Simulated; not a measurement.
# C40H26N8: results and run times by method

C40H26N8 (SMILES c1ccc(-c2ccc(-c3ccc(-c4ccc(-c5ccc(-c6ccc(-c7ccc(-c8cccnc8)nc7)nc6)nc5)nc4)nc3)nc2)nc1) has 74 atoms, and is taken here as neutral and with spin multiplicity 3, which need not be its ground state. A run at the PBE0-D4/def2-SVP level (802 basis functions) finished in 31 s, on one NVIDIA H100 GPU and 4 threads of an AMD EPYC 7R13 (Zen 3). Every run below took under a minute.

Neighbour distances: C–N 1.33 to 1.35 Å, C–C 1.39 to 1.48 Å, C–H 1.10 to 1.11 Å. Single points, computed with an electronic-structure code. Settings: def2-SVP (802 functions); unrestricted; no search from other starts; density fitting. Each one ran with one NVIDIA H100 GPU and 4 threads of an AMD EPYC 7R13 (Zen 3).

| Method | Energy (hartree) | Wall time | Notes |
| --- | --- | --- | --- |
| PBE-D4 | −1974.17954 | 15 s | started from an earlier run |
| PBE0-D4 | −1974.25997 | 31 s |  |

No ratio is drawn from the two times, since the runs differ in settings.

The PBE0-D4 run was launched with `dft run in.yaml --threads 4 --pin off --events-out ev --progress --plain --max-ram 66560MiB --backend cuda --devices 0, --max-vram 37GiB`.

Each time is the wall time of a single run on a host shared with other jobs, which makes it rough. Other jobs may have used the GPU too. The times of the program are those of a development build of December 2026. Results belong to these settings; their convergence is not shown here.
